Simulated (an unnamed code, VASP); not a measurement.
# KGdSe2: results and run times by method

The system is a crystal of composition KGdSe2. A run at the PBE0 level (4 atoms, 3×3×3 k mesh) needed 14 min in VASP, with 4 MPI ranks on an Intel Xeon Platinum 8375C (Ice Lake).

Cell: 4 atoms, space group R-3m, edges of 4.198, 4.198 and 8.098 Å, angles of 75°, 90° and 60°, 29.48 Å³ per atom. Single point with forces, stress and populations, run with VASP 6.6.1. Settings: plane waves to 520 eV with PAW (Gd, K_sv, Se); a 3×3×3 k mesh; spin-polarised. PBE0 took 14 min with 4 MPI ranks on an Intel Xeon Platinum 8375C (Ice Lake). Result: gap 3.46 eV, pressure 1.0 GPa, largest force 0.179 eV/Å, net moment 7.00 μB.

The time of PBE0 includes a first step with PBE, which took 58 s.

Starting cell: 4 atoms, space group R-3m, edges of 8.129 Å, angles of 30.4°, 30.55 Å³ per atom. Relaxation of cell and atoms, computed with the unnamed code. Further output: populations. Settings: plane waves to 420 eV with PAW; a 10×10×10 k mesh; spin-polarised; PBE. Result: relaxed volume 30.20 Å³/atom, gap 1.28 eV, net moment 7.00 μB.

Each step of the PBE0 run was launched with `mpirun -np 4 vasp_std > vasp.out`.

Times are wall-clock times, each measured once on a host shared with other jobs, which makes it rough. The unnamed code was a development build of December 2026. Gaps are read on the k mesh, which can miss the band edges. Results belong to these settings; their convergence is not shown here.
